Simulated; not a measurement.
# How long does r²SCAN take for AlSi2H4Cl?

AlSi2H4Cl (SMILES [SiH3][SiH-][Al+][Cl]) has 8 atoms, and is taken here as neutral and with spin multiplicity 1. A run at the r²SCAN-D4/def2-SVP level (92 basis functions) took 6.3 s, on 1 thread of an AMD EPYC (Zen 3). Every run below took under ten seconds.

Neighbour distances: Al–Cl 2.05 Å, Si–Si 2.34 Å, Al–Si 2.36 Å, Si–H 1.47 to 1.54 Å. Single points, run with an electronic-structure code. Each one ran with 1 thread of an AMD EPYC (Zen 3).

| Method | Basis | Energy (hartree) | HOMO–LUMO gap (eV) | Wall time | Notes |
| --- | --- | --- | --- | --- | --- |
| r²SCAN-D4 | def2-SVP (92 functions) | −1283.52277 | 3.19 | 6.3 s | no search from other starts |
| HF | STO-3G (40 functions) | −1267.14317 | – | 0.78 s |  |

No ratio is drawn from the two times, since the runs differ in settings.

The r²SCAN-D4/def2-SVP run was launched with `dft run input.yaml --threads 1 --pin off --max-ram 2610MiB --events-out events.jsonl --progress --plain --runs-dir runs`.

Each time is the wall time of a single run on a host shared with other jobs, which makes it rough. The times of the program are those of a development build of December 2026. Unless noted, its times include a search for a lower state from other starts. The results hold for the settings shown, and need not be converged.
